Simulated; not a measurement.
How long does CCSD(T) take for Li3Cl3?

Li3Cl3 has 6 atoms, and is taken here with a charge of +1 and with spin multiplicity 2. A run at the CCSD(T)/def2-TZVP level (153 basis functions) finished in 75 s, on 4 threads of an Arm Neoverse V1, building on an earlier run. Every run below took under five minutes.

Neighbour distances: Li–Cl 2.14 to 2.38 Å. Single points, run with an electronic-structure code. Settings: unrestricted; no search from other starts. Each run used 4 threads of an Arm Neoverse V1.

Method     Basis                      Energy (hartree)  Correlation energy (hartree)  Wall time  Notes
PBE-D4     def2-TZVP (153 functions)  −1402.59110       –                             7.5 s      started from an earlier run
r²SCAN-D4  def2-TZVP (153 functions)  −1403.12149       –                             6.5 s      started from an earlier run; also forces
HF         6-31G (66 functions)       −1400.80830       –                             0.40 s
B3LYP-D4   def2-TZVP (153 functions)  −1403.29934       –                             3.6 s      started from an earlier run
HSE06-D4   def2-TZVP (153 functions)  −1402.68544       –                             3.1 s      started from an earlier run
PBE0-D4    def2-TZVP (153 functions)  −1402.71118       –                             3.4 s      started from an earlier run
PBE-QIDH   def2-TZVP (153 functions)  −1402.46078       –                             4.4 s      15 frozen orbitals; started from an earlier run
RPA@PBE    def2-TZVP (153 functions)  −1402.05103       −1.16745                      6.5 s      15 frozen orbitals; started from an earlier run
CCSD(T)    def2-TZVP (153 functions)  −1401.68858       −0.76034                      75 s       15 frozen orbitals; started from an earlier run

No ratio to PBE-D4/def2-TZVP is drawn for the higher levels, because of different settings or a start from an earlier run.

The CCSD(T)/def2-TZVP run was launched with:
    dft run in.yaml --threads 4 --pin off --events-out ev --progress --plain --max-ram 3916MiB

Each time is the wall time of a single run on a shared host, where other jobs can slow it. The program was a development build of December 2026, and later builds may differ in speed. Results belong to these settings; their convergence is not shown here.
